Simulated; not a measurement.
What LDA and CCSD(T) cost for CH5FOSSi2

CH5FOSSi2 (SMILES F[SiH]([SiH3])OC=S) has 11 atoms, and is taken here as neutral and with spin multiplicity 1. A run at the CCSD(T)/def2-TZVPP level (289 basis functions) needed 6.4 min, on 4 threads of an Arm Neoverse V1.

Neighbour distances include: Si–Si 2.35 Å, Si–F 1.60 Å, Si–O 1.67 Å, C–S 1.60 Å. Single points, computed with an electronic-structure code. Hardware for each run: 4 threads of an Arm Neoverse V1.

Method      Basis                       Energy (hartree)  Correlation energy (hartree)  HOMO–LUMO gap (eV)  Dipole (D)  Wall time  Notes
LDA         def2-TZVPP (289 functions)  −1188.32775       –                             2.70                –           1.9 s
BLYP-D4     def2-TZVPP (289 functions)  −1193.54312       –                             2.76                –           3.1 s
B97M-V      def2-TZVPP (289 functions)  −1193.25506       –                             3.26                –           15 s
r²SCAN-D4   def2-TZVPP (289 functions)  −1193.38496       –                             3.14                3.25        8.0 s      also forces
HSE06-D4    def2-TZVPP (289 functions)  −1192.93077       –                             4.14                –           6.0 s
PBE0-D4     def2-TZVPP (289 functions)  −1192.96131       –                             4.92                –           5.0 s
r²SCAN0-D4  def2-TZVPP (289 functions)  −1193.34045       –                             5.15                –           8.5 s
PBE-QIDH    def2-TZVPP (289 functions)  −1192.66807       –                             –                   –           11 s       18 frozen orbitals
MP2         def2-QZVPP (531 functions)  −1191.86471       −1.13724                      –                   –           40 s       18 frozen orbitals
RPA@PBE     def2-TZVPP (289 functions)  −1192.32736       −1.72890                      –                   –           9.0 s      18 frozen orbitals
CCSD(T)     def2-TZVPP (289 functions)  −1191.83351       −1.14586                      –                   –           6.4 min    18 frozen orbitals

On like hardware and at like settings, PBE-QIDH/def2-TZVPP took about 5.6 times as long as LDA/def2-TZVPP, RPA@PBE/def2-TZVPP about 4.6 times and CCSD(T)/def2-TZVPP about 200 times. No ratio to LDA/def2-TZVPP is drawn for r²SCAN-D4/def2-TZVPP or MP2/def2-QZVPP, since the runs differ in settings.

The CCSD(T)/def2-TZVPP run was launched with:
    dft run in.yaml --threads 4 --pin off --events-out ev --progress --plain --max-ram 10444MiB

Each time is the wall time of a single run on a host shared with other jobs, which makes it rough. The times of the program are those of a development build of December 2026. Unless noted, its times include a search for a lower state from other starts. Results belong to these settings; their convergence is not shown here.
